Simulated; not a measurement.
# ZrTi3O8 at 5 levels of theory: results, times and hardware

The system is a crystal of composition ZrTi3O8. A run at the HSE06 level (12 atoms, 4×2×4 k mesh) took 46 s, on one NVIDIA H100 GPU and 2 threads of an AMD EPYC 7R13 (Zen 3). Every run below took under five minutes.

Cell: 12 atoms, space group Pmm2, edges of 3.704, 6.335 and 5.584 Å, angles of 90°, 10.92 Å³ per atom. Single points with forces, stress and bands on a path, computed with an electronic-structure code. Settings: no spin polarisation. Each run used one NVIDIA H100 GPU and 2 threads of an AMD EPYC 7R13 (Zen 3).

| Method | Basis | k mesh | Gap (eV) | Pressure (GPa) | Largest force (eV/Å) | Wall time |
| --- | --- | --- | --- | --- | --- | --- |
| PBE | PAW, 420 eV | 8×4×6 | 2.81 | 4.7 | 0.188 | 9.8 s |
| r²SCAN | PAW, 500 eV | 8×4×6 | 3.20 | 0.0 | 0.003 | 8.0 s |
| HSE06 | PAW, 420 eV | 4×2×4 | 4.47 | −2.5 | 0.371 | 46 s |
| PBE0 | PAW, 420 eV | 4×2×4 | 5.23 | −2.6 | 0.372 | 47 s |

No ratio to PBE is drawn for r²SCAN, HSE06 or PBE0, since the runs differ in settings.

Starting cell: 12 atoms, space group Pmm2, edges of 3.799, 6.223 and 6.426 Å, angles of 90°, 12.66 Å³ per atom. Relaxations of cell and atoms, computed with an electronic-structure code. Settings: a 6×4×4 k mesh; no spin polarisation. Each one ran with one NVIDIA H100 GPU and 2 threads of an AMD EPYC 7R13 (Zen 3).

| Method | Basis | Relaxed volume (Å³/atom) | Gap (eV) | Wall time | Notes |
| --- | --- | --- | --- | --- | --- |
| PBEsol | PAW, 420 eV | 10.80 | 2.80 | 4.1 min |  |
| r²SCAN | PAW, 500 eV | 10.91 | 3.20 | 67 s | also fields on a grid |

No cost ratio is given, since the runs differ in settings.

Times are wall-clock times, each measured once on a shared host, where other jobs can slow it. Other jobs may have used the GPU too. The times of the program are those of a development build of December 2026. Gaps are read on the k mesh, which can miss the band edges. The results hold for the settings shown, and need not be converged.
